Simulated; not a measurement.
# The cost of calculations on C3H5LiZn

C3H5LiZn has 10 atoms, and is taken here as neutral and with spin multiplicity 1. A run at the r²SCAN-D4/def2-SVP level (107 basis functions) needed 2.0 s, on 2 threads of an Arm Neoverse V1.

Neighbour distances: Li–Zn 2.55 Å, C–C 1.21 Å, Li–C 1.91 Å, C–H 1.06 to 1.09 Å. No bond of normal length joins CH4 and C2HLiZn, which come within 2.86 Å. Single points, run with an electronic-structure code. Hardware for each run: 2 threads of an Arm Neoverse V1.

| Method | Basis | Energy (hartree) | Wall time | Notes |
| --- | --- | --- | --- | --- |
| r²SCAN-D4 | def2-SVP (107 functions) | −1903.70775 | 2.0 s | no search from other starts |
| HF | STO-3G (43 functions) | −1879.61687 | 0.79 s |  |

No ratio is drawn from the two times, since the runs differ in settings.

The r²SCAN-D4/def2-SVP run was launched with `dft run input.yaml --threads 2 --pin off --max-ram 4350MiB --events-out events.jsonl --progress --plain --runs-dir runs`.

Times are wall-clock times, each measured once on a host shared with other jobs, which makes it rough. The times of the program are those of a development build of December 2026. Unless noted, its times include a search for a lower state from other starts. The results hold for the settings shown, and need not be converged.
